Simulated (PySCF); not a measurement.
How long does PBE0 take for C5H11OP2?

C5H11OP2 (SMILES C[PH2+]C#CP(C)CO) has 19 atoms, and is taken here with a charge of +1 and with spin multiplicity 1. An NMR calculation at the PBE0/pcSseg-1 level (205 basis functions) needed 33 s in PySCF, on 1 thread of an Arm Neoverse V1.

Neighbour distances include: C–P 1.70 to 1.86 Å, C–O 1.39 Å, C–C 1.23 Å, P–H 1.41 Å. NMR calculations, computed with PySCF 2.14.0 (with in-house routines). Settings: pcSseg-1 (205 functions); density fitting. Each one ran with 1 thread of an Arm Neoverse V1.

Method     Mean C shielding (ppm)  Mean H shielding (ppm)  HOMO–LUMO gap (eV)  Wall time  Notes
CAM-B3LYP  121.1                   28.18                   7.47                46 s
PBE0       124.8                   28.03                   5.59                33 s       continuum solvent, chloroform

No ratio is drawn from the two times, since the runs differ in settings.

Each time is the wall time of a single run on a host shared with other jobs, which makes it rough. Results belong to these settings; their convergence is not shown here.
